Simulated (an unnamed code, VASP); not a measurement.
# GeSiS4 at 2 levels of theory: results, times and hardware

The system is a crystal of composition GeSiS4. A relaxation of cell and atoms at the r²SCAN+rVV10 level (6 atoms, 6×6×4 k mesh) took 62 min in VASP, with 1 MPI rank on an Intel Xeon.

Starting cell: 6 atoms, space group P4/mmm, edges of 4.342, 4.342 and 8.167 Å, angles of 90°, 25.66 Å³ per atom. Relaxation of cell and atoms, computed with VASP 6.6.1. Settings: plane waves to 550 eV with PAW (Ge_d, S, Si); a 6×6×4 k mesh; no spin polarisation. r²SCAN+rVV10 took 62 min with 1 MPI rank on an Intel Xeon. Result: relaxed volume 26.27 Å³/atom, no gap.

The time of r²SCAN+rVV10 includes a first relaxation with PBE, which took 14 min.

Starting cell: 6 atoms, space group P4/mmm, edges of 4.712, 4.712 and 6.781 Å, angles of 90°, 25.10 Å³ per atom. Relaxation of cell and atoms, computed with the unnamed code. Settings: plane waves to 420 eV with PAW; a 4×4×4 k mesh; no spin polarisation; PBEsol. Result: relaxed volume 18.43 Å³/atom, no gap.

Each step of the r²SCAN+rVV10 run was launched with `mpirun -np 1 vasp_std > vasp.out`.

Times are wall-clock times, each measured once on a shared host, where other jobs can slow it. Results belong to these settings; their convergence is not shown here.
